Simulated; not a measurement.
# BSi2H5F: results and run times by method

BSi2H5F (SMILES B[SiH+][SiH2]F) has 9 atoms, and is taken here with a charge of +1 and with spin multiplicity 1. A run at the CCSD(T)/def2-SVP level (89 basis functions) needed 5.4 s, on 1 thread of an Intel Xeon Platinum 8488C (Sapphire Rapids).

Neighbour distances include: Si–Si 2.40 Å, Si–F 1.61 Å, B–Si 1.99 Å, Si–H 1.48 to 1.49 Å. Single points, run with an electronic-structure code. Hardware for each run: 1 thread of an Intel Xeon Platinum 8488C (Sapphire Rapids).
- MP2 (def2-TZVPP, 216 functions; 12 frozen orbitals): 5.7 s; energy −705.26446 hartree, correlation energy −0.55379 hartree
- CCSD(T) (def2-SVP, 89 functions; 12 frozen orbitals): 5.4 s; energy −704.83719 hartree, correlation energy −0.49583 hartree

No cost ratio is given, since the runs differ in settings.

Another geometry was used too. Neighbour distances include: Si–Si 2.40 Å, Si–F 1.60 Å, B–Si 1.94 Å, Si–H 1.45 to 1.47 Å. Single point, run with an electronic-structure code. Settings: def2-SVP (89 functions); no search from other starts. r²SCAN-D4 took 1.6 s on 1 thread of an Intel Xeon Platinum 8488C (Sapphire Rapids). Result: energy −705.96197 hartree.

The CCSD(T)/def2-SVP run was launched with `dft run input.yaml --threads 1 --pin off --max-ram 2610MiB --events-out events.jsonl --progress --plain --runs-dir runs`.

Each time is the wall time of a single run on a host shared with other jobs, which makes it rough. The program was a development build of December 2026, and later builds may differ in speed. Unless noted, its times include a search for a lower state from other starts. The results hold for the settings shown, and need not be converged.
